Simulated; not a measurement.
# C6H9BSi: results and run times by method

C6H9BSi (SMILES Bc1ccc([SiH3])cc1) has 17 atoms, and is taken here as neutral and with spin multiplicity 1. A run at the CCSD(T)/def2-SVP level (161 basis functions) needed 91 s, on 2 threads of an Arm Neoverse V2. Every run below took under five minutes.

Neighbour distances include: Si–C 1.89 Å, C–C 1.40 to 1.42 Å, B–C 1.54 Å, Si–H 1.50 to 1.51 Å. Single points, computed with an electronic-structure code. Each run used 2 threads of an Arm Neoverse V2.

| Method | Basis | Energy (hartree) | Correlation energy (hartree) | Wall time | Notes |
| --- | --- | --- | --- | --- | --- |
| MP2 | def2-TZVPP (385 functions) | −547.31761 | −1.16881 | 28 s | 12 frozen orbitals |
| CCSD(T) | def2-SVP (161 functions) | −546.84554 | −1.07316 | 91 s | 12 frozen orbitals |

No ratio is drawn from the two times, since the runs differ in settings.

Another geometry was used too. Neighbour distances include: Si–C 1.89 Å, C–C 1.38 to 1.40 Å, B–C 1.54 Å, Si–H 1.46 to 1.47 Å. Single point, run with an electronic-structure code. Settings: def2-SVP (161 functions); no search from other starts. r²SCAN-D4 took 5.1 s on 2 threads of an Arm Neoverse V2. Result: energy −547.90505 hartree, HOMO–LUMO gap 4.02 eV.

The CCSD(T)/def2-SVP run was launched with `dft run input.yaml --threads 2 --pin off --max-ram 5220MiB --events-out events.jsonl --progress --plain --runs-dir runs`.

Times are wall-clock times, each measured once on a host shared with other jobs, which makes it rough. The times of the program are those of a development build of December 2026. Unless noted, its times include a search for a lower state from other starts. Results belong to these settings; their convergence is not shown here.
